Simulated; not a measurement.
What PBE and CCSDTQ cost for AsHF

AsHF has 3 atoms, and is taken here with a charge of +1 and with spin multiplicity 3, which need not be its ground state. A run at the CCSDTQ/cc-pVDZ level (46 basis functions) took 1.8 min, on one NVIDIA H100 GPU and 2 threads of an AMD EPYC 7R13 (Zen 3). Every run below took under five minutes.

Neighbour distances: As–F 1.80 Å, As–H 1.68 Å. Single points, run with an electronic-structure code. Settings: unrestricted.

Method    Basis                   Energy (hartree)  Correlation energy (hartree)  Wall time  Hardware                                            Notes
PBE       cc-pVDZ (46 functions)  −2335.39068       –                             2.1 s      1 thread, AMD EPYC 7R13 (Zen 3)
r²SCAN    cc-pVDZ (46 functions)  −2335.76060       –                             5.5 s      1 thread, AMD EPYC 7R13 (Zen 3)
HF        cc-pVDZ (46 functions)  −2333.74435       –                             1.7 s      1 thread, AMD EPYC 7R13 (Zen 3)
B3LYP     cc-pVDZ (46 functions)  −2335.85300       –                             1.7 s      1 thread, AMD EPYC 7R13 (Zen 3)
PBE0      cc-pVDZ (46 functions)  −2335.44223       –                             1.3 s      1 thread, AMD EPYC 7R13 (Zen 3)
ωB97M-V   cc-pVDZ (46 functions)  −2335.65550       –                             4.9 s      1 thread, AMD EPYC 7R13 (Zen 3)
B2PLYP    cc-pVDZ (46 functions)  −2335.32184       –                             2.2 s      1 thread, AMD EPYC 7R13 (Zen 3)                     15 frozen orbitals
RPA@PBE   cc-pVDZ (46 functions)  −2334.15946       −0.46187                      2.4 s      1 thread, AMD EPYC 7R13 (Zen 3)                     15 frozen orbitals
CCSD(T)   cc-pVDZ (46 functions)  −2334.03655       −0.29219                      14 s       1 thread, AMD EPYC 7R13 (Zen 3)                     15 frozen orbitals
CCSD(T)   cc-pVTZ (87 functions)  −2334.23485       −0.37704                      28 s       1 thread, AMD EPYC 7R13 (Zen 3)                     15 frozen orbitals
CCSDT(Q)  cc-pVDZ (46 functions)  −2334.03956       −0.29519                      25 s       1 thread, AMD EPYC 7R13 (Zen 3)                     15 frozen orbitals
CCSDTQ    cc-pVDZ (46 functions)  −2334.03903       −0.29467                      1.8 min    1 × NVIDIA H100 + 2 threads, AMD EPYC 7R13 (Zen 3)  15 frozen orbitals

No ratio to PBE/cc-pVDZ is drawn for the higher levels, because of different hardware or settings or searches for a lower state. CCSDTQ/cc-pVDZ lies 2.48 millihartree below CCSD(T)/cc-pVDZ.

The CCSDTQ/cc-pVDZ run was launched with:
    dft run in.yaml --threads 2 --pin off --events-out ev --progress --plain --max-ram 24576MiB --backend cuda --devices 0, --max-vram 18GiB

Each time is the wall time of a single run on a host shared with other jobs, which makes it rough. Other jobs may have used the GPU too. The program was a development build of December 2026, and later builds may differ in speed. Unless noted, its times include a search for a lower state from other starts. Results belong to these settings; their convergence is not shown here.
